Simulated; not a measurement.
Ni2O2: results and run times by method

Ni2O2 has 4 atoms, and is taken here as neutral and with spin multiplicity 1. A run at the PBE0-D4/def2-TZVP level (152 basis functions) finished in 4.1 s, on 4 threads of an Arm Neoverse V1, building on an earlier run. Every run below took under a minute.

Neighbour distances: Ni–Ni 2.53 Å, Ni–O 1.67 to 1.89 Å. Single points, run with an electronic-structure code. Settings: def2-TZVP (152 functions); no search from other starts; started from an earlier run. Each run used 4 threads of an Arm Neoverse V1.

Method     Energy (hartree)  HOMO–LUMO gap (eV)  Wall time
PBE-D4     −3166.54365       –                   2.7 s
r²SCAN-D4  −3167.02604       –                   11 s
PBE0-D4    −3166.44688       2.43                4.1 s

No ratio to PBE-D4 is drawn for r²SCAN-D4 or PBE0-D4, because of a start from an earlier run.

The PBE0-D4 run was launched with:
    dft run in.yaml --threads 4 --pin off --events-out ev --progress --plain --max-ram 3916MiB

Each time is the wall time of a single run on a host shared with other jobs, which makes it rough. The times of the program are those of a development build of December 2026. Results belong to these settings; their convergence is not shown here.
